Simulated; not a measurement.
# How long does CCSD(T) take for CHOS?

CHOS has 4 atoms, and is taken here with a charge of −1 and with spin multiplicity 1. A run at the CCSD(T)/def2-TZVPPD level (145 basis functions) finished in 17 s, on 2 threads of an Arm Neoverse V1. Every run below took under a minute.

Neighbour distances: C–S 1.69 Å, C–O 1.35 Å, O–H 0.99 Å. Single points, computed with an electronic-structure code. Settings: def2-TZVPPD (145 functions). Each run used 2 threads of an Arm Neoverse V1.
- PBE-D4: 1.3 s; energy −511.88110 hartree
- r²SCAN-D4: 2.9 s; energy −512.08112 hartree
- B3LYP-D4: 1.6 s; energy −512.19257 hartree
- PBE0-D4: 1.6 s; energy −511.90228 hartree, HOMO–LUMO gap 4.13 eV
- ωB97M-V: 5.5 s; energy −512.11418 hartree
- CCSD(T) (7 frozen orbitals): 17 s; energy −511.48388 hartree, correlation energy −0.62414 hartree

With matching settings and hardware, r²SCAN-D4 took about 2.2 times as long as PBE-D4, ωB97M-V about 4.2 times and CCSD(T) about 13 times.

The CCSD(T) run was launched with `dft run in.yaml --threads 2 --pin off --events-out ev --progress --plain --max-ram 4352MiB`.

Times are wall-clock times, each measured once on a shared host, where other jobs can slow it. The times of the program are those of a development build of December 2026. Unless noted, its times include a search for a lower state from other starts. The results hold for the settings shown, and need not be converged.
